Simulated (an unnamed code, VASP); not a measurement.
# The cost of calculations on K3Si

The system is a crystal of composition K3Si. A run at the HSE06 level (8 atoms, 2×2×2 k mesh) needed 30 min in VASP, with 1 MPI rank on an Intel Xeon.

Starting cell: 8 atoms, space group R-3c, edges of 7.158, 7.158 and 7.568 Å, angles of 61.8°, 118.2° and 120°, 35.17 Å³ per atom. Relaxation of the atoms, run with the unnamed code. Further output: DOS, Bader charges, populations and fields on a grid. Settings: plane waves to 420 eV with PAW; a 5×5×5 k mesh; no spin polarisation; started from an earlier run; PBE. Result: no gap.

The cell is the same as at the start above. Single point with forces and stress, run with VASP 6.6.1. Settings: plane waves to 400 eV with PAW (K_sv, Si); a 2×2×2 k mesh; no spin polarisation. HSE06 took 30 min with 1 MPI rank on an Intel Xeon. Result: no gap, pressure 13.5 GPa, largest force 1.175 eV/Å.

The forces show that the atoms are well away from equilibrium. The time of HSE06 includes a first step with PBE, which took 38 s.

Each step of the HSE06 run was launched with `mpirun -np 1 vasp_std > vasp.out`.

Times are wall-clock times, each measured once on a shared host, where other jobs can slow it. The 2×2×2 mesh is coarse, and a denser one would cost more. The results hold for the settings shown, and need not be converged.
